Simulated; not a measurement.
# How long does B3LYP take for C2H3BClF?

C2H3BClF has 8 atoms, and is taken here with a charge of +1 and with spin multiplicity 2. A run at the B3LYP-D4/def2-TZVPP level (208 basis functions) took 3.5 s, on 2 threads of an Arm Neoverse V2. Every run below took under ten seconds.

Neighbour distances include: C–Cl 1.75 Å, C–F 1.36 Å, C–C 1.49 Å, B–C 1.54 Å. Single point, run with an electronic-structure code. Settings: def2-TZVPP (208 functions); unrestricted; no search from other starts; density fitting. B3LYP-D4 took 3.5 s on 2 threads of an Arm Neoverse V2. Result: energy −662.57718 hartree.

Another geometry was used too. Neighbour distances include: C–Cl 1.78 Å, C–F 1.37 Å, C–C 1.51 Å, B–C 1.56 to 1.57 Å. The geometry need not be a minimum. Single point with forces, run with an electronic-structure code. Settings: cc-pVDZ (89 functions); unrestricted. BHLYP took 7.5 s on 2 threads of an Arm Neoverse V2. Result: energy −662.36006 hartree.

The B3LYP-D4/def2-TZVPP run was launched with `dft run in.yaml --threads 2 --pin off --events-out ev --progress --plain --max-ram 4352MiB`.

Times are wall-clock times, each measured once on a shared host, where other jobs can slow it. The times of the program are those of a development build of December 2026. Unless noted, its times include a search for a lower state from other starts. Results belong to these settings; their convergence is not shown here.
